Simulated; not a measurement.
# Timings for CH7N2Sc: HF and r²SCAN

CH7N2Sc has 11 atoms, and is taken here as neutral and with spin multiplicity 1. A run at the r²SCAN-D4/def2-SVP level (108 basis functions) took 2.9 s, on 2 threads of an Arm Neoverse V1. Every run below took under ten seconds.

Neighbour distances: Sc–N 2.07 to 2.62 Å, Sc–C 2.09 Å, N–H 1.02 Å, C–H 1.10 Å. Single points, run with an electronic-structure code. Each run used 2 threads of an Arm Neoverse V1.
- r²SCAN-D4 (def2-SVP, 108 functions; no search from other starts): 2.9 s; energy −912.13537 hartree, HOMO–LUMO gap 0.97 eV
- HF (STO-3G, 40 functions): 0.23 s; energy −901.03940 hartree

No ratio is drawn from the two times, since the runs differ in settings.

The r²SCAN-D4/def2-SVP run was launched with `dft run input.yaml --threads 2 --pin off --max-ram 5220MiB --events-out events.jsonl --progress --plain --runs-dir runs`.

Times are wall-clock times, each measured once on a host shared with other jobs, which makes it rough. The times of the program are those of a development build of December 2026. Unless noted, its times include a search for a lower state from other starts. The results hold for the settings shown, and need not be converged.
